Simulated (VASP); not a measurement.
Timings for Sn5P6O25: PBE and r²SCAN

The system is a periodic cell of composition Sn5P6O25. A run at the r²SCAN level (36 atoms, 3×3×3 k mesh) took 4.0 min in VASP, on one NVIDIA H100 GPU and 4 MPI ranks on an AMD EPYC 7R13 (Zen 3). Every run below took under five minutes.

Cell: 36 atoms, space group R-3, edges of 10.099 Å, angles of 49.6°, 15.27 Å³ per atom. Single points with forces, stress and field gradients, run with VASP 6.6.1. Settings: a 3×3×3 k mesh; no spin polarisation.

Method  Basis                     Gap (eV)  Pressure (GPa)  Largest force (eV/Å)  Wall time  Hardware
PBE     PAW (O, P, Sn_d), 520 eV  2.54      0.1             0.132                 2.9 min    1 × NVIDIA H100 + 1 MPI rank, AMD EPYC 7R13 (Zen 3)
r²SCAN  PAW (O, P, Sn_d), 580 eV  3.19      −5.5            0.653                 4.0 min    1 × NVIDIA H100 + 4 MPI ranks, AMD EPYC 7R13 (Zen 3)

No ratio is drawn from the two times, since the runs differ in hardware and settings. The time of r²SCAN includes a first step with PBE, which took 96 s. A busy host probably lengthened the run of PBE.

Each step of the r²SCAN run was launched with:
    mpirun -np 4 vasp_std > vasp.out

Times are wall-clock times, each measured once on a shared host, where other jobs can slow it. Other jobs may have used the GPU too. Gaps are read on the k mesh, which can miss the band edges. The results hold for the settings shown, and need not be converged.
